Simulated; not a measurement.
# Li16H13F3 at 2 levels of theory: results, times and hardware

The system is a periodic cell of composition Li16H13F3. A run at the HSE06 level (64 atoms, 1×1×1 k mesh) needed 28 s, on 7 threads of an Arm Neoverse V2. Every run below took under a minute.

Cell: 64 atoms, space group P1, edges of 7.988 Å, angles of 90°, 7.96 Å³ per atom. Single point with forces, populations and analysis of states, computed with an electronic-structure code. Settings: plane waves to 420 eV with PAW; a 1×1×1 k mesh; no spin polarisation. HSE06 took 28 s on 7 threads of an Arm Neoverse V2. Result: gap 4.87 eV, largest force 0.101 eV/Å.

Starting cell: 64 atoms, space group P1, edges of 7.970 Å, angles of 90°, 7.91 Å³ per atom. Relaxation of the atoms and part of the cell, computed with an electronic-structure code. Further output: populations. Settings: plane waves to 420 eV with PAW; a 1×1×1 shifted k mesh; no spin polarisation; symmetry off. PBEsol took 11 s on 7 threads of an Arm Neoverse V2. Result: relaxed volume 7.96 Å³/atom, gap 4.56 eV.

The HSE06 run was launched with `dft run in.yaml --threads 7 --pin off --max-ram 13300MiB --runs-dir r --events-out ev --progress --plain`.

Each time is the wall time of a single run on a host shared with other jobs, which makes it rough. The times of the program are those of a development build of December 2026. Gaps are read on the k mesh, which can miss the band edges. The 1×1×1 mesh is coarse, and a denser one would cost more. The results hold for the settings shown, and need not be converged.
